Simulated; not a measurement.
# What PBE and HSE06 cost for ZnAl31O47

The system is a supercell of composition ZnAl31O47. A run at the HSE06 level (79 atoms, 1×1×1 k mesh) needed 18 s, on one NVIDIA H100 GPU and 4 threads of an AMD EPYC 7R13 (Zen 3). Every run below took under a minute.

Cell: 79 atoms, edges of 10.361 Å, angles of 55.3°, 8.87 Å³ per atom. Single points with forces, computed with an electronic-structure code. Settings: spin-polarised; total moment held. Hardware for each run: one NVIDIA H100 GPU and 4 threads of an AMD EPYC 7R13 (Zen 3).
- PBE (plane waves to 420 eV with PAW (an earlier set); 1×1×1 shifted mesh): 7.9 s; gap 1.14 eV, largest force 0.030 eV/Å, net moment 1.00 μB
- r²SCAN (plane waves to 500 eV with PAW (an earlier set); 1×1×1 mesh): 5.9 s; gap 1.64 eV, largest force 0.232 eV/Å, net moment 1.00 μB
- HSE06 (plane waves to 420 eV with PAW (an earlier set); 1×1×1 mesh): 18 s; gap 2.24 eV, largest force 0.348 eV/Å, net moment 1.00 μB

No ratio to PBE is drawn for r²SCAN or HSE06, since the runs differ in settings.

Times are wall-clock times, each measured once on a shared host, where other jobs can slow it. Other jobs may have used the GPU too. The times of the program are those of a development build of December 2026. With spin, its times can include a search for a lower state. Gaps lie between the cell's highest filled and lowest empty level on the k mesh. The 1×1×1 mesh is coarse, and a denser one would cost more. Results belong to these settings; their convergence is not shown here.
